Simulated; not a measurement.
# The cost of calculations on Mg3S2

Mg3S2 has 5 atoms, and is taken here with a charge of +1 and with spin multiplicity 2. A run at the CCSD(T)/def2-SVP level (90 basis functions) took 14 s, on 4 threads of an Arm Neoverse V1, building on an earlier run. Every run below took under a minute.

Neighbour distances: Mg–S 2.27 to 2.32 Å, Mg–Mg 3.15 to 3.32 Å. Single points, computed with an electronic-structure code. Settings: unrestricted; no search from other starts. Hardware for each run: 4 threads of an Arm Neoverse V1.

| Method | Basis | Energy (hartree) | Correlation energy (hartree) | Wall time | Notes |
| --- | --- | --- | --- | --- | --- |
| PBE-D4 | def2-TZVP (170 functions) | −1395.84983 | – | 3.0 s | started from an earlier run; also forces |
| r²SCAN-D4 | def2-TZVP (170 functions) | −1396.42839 | – | 7.5 s | started from an earlier run |
| HF | STO-3G (45 functions) | −1377.64202 | – | 0.25 s |  |
| BHLYP-D4 | def2-TZVP (170 functions) | −1396.55797 | – | 6.0 s | started from an earlier run |
| HSE06-D4 | def2-TZVP (170 functions) | −1395.93549 | – | 4.3 s | started from an earlier run |
| PBE0-D4 | def2-TZVP (170 functions) | −1395.96571 | – | 4.5 s | started from an earlier run |
| MP2 | def2-TZVP (170 functions) | −1394.74374 | −0.88860 | 2.6 s | 13 frozen orbitals; started from an earlier run |
| CCSD(T) | def2-SVP (90 functions) | −1393.74032 | −0.37218 | 14 s | 13 frozen orbitals; started from an earlier run |

No ratio to PBE-D4/def2-TZVP is drawn for the higher levels, since the runs differ in settings.

The CCSD(T)/def2-SVP run was launched with `dft run in.yaml --threads 4 --pin off --events-out ev --progress --plain --max-ram 4787MiB`.

Times are wall-clock times, each measured once on a shared host, where other jobs can slow it. The times of the program are those of a development build of December 2026. Results belong to these settings; their convergence is not shown here.
